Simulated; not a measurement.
# GaPH4OCl2 at 2 levels of theory: results, times and hardware

GaPH4OCl2 has 9 atoms, and is taken here as neutral and with spin multiplicity 1. A geometry optimisation at the PBE0/def2-SVP level (120 basis functions) took 29 s, on 4 threads of an Intel Xeon Platinum 8488C (Sapphire Rapids). Every run below took under a minute.

Neighbour distances at the start: Ga–Cl 2.12 to 2.21 Å, Ga–O 1.77 Å, P–H 1.43 Å, O–H 0.96 Å. No bond of normal length joins GaHOCl2 and PH3, which come within 2.58 Å. Geometry optimisation, run with an electronic-structure code. Settings: def2-SVP (120 functions). PBE0 took 29 s on 4 threads of an Intel Xeon Platinum 8488C (Sapphire Rapids). Result: energy −3262.89498 hartree, dipole 1.55 D.

Neighbour distances at the start: Ga–Cl 2.12 to 2.14 Å, Ga–O 1.78 Å, P–H 1.43 to 1.44 Å, O–H 0.97 Å. No bond of normal length joins GaHOCl2 and PH3, which come within 2.22 Å. Geometry optimisation, run with an electronic-structure code. Settings: def2-SVP (120 functions). r²SCAN took 36 s on 4 threads of an Arm Neoverse V2. Result: energy −3263.53786 hartree, dipole 1.64 D.

The PBE0 run was launched with `dft run input.yaml --threads 4 --pin off --max-ram 5120MiB --backend cpu --events-out ev --progress --plain --runs-dir out`.

Times are wall-clock times, each measured once on a host shared with other jobs, which makes it rough. The times of the program are those of a development build of December 2026. Unless noted, its times include a search for a lower state from other starts. The results hold for the settings shown, and need not be converged.
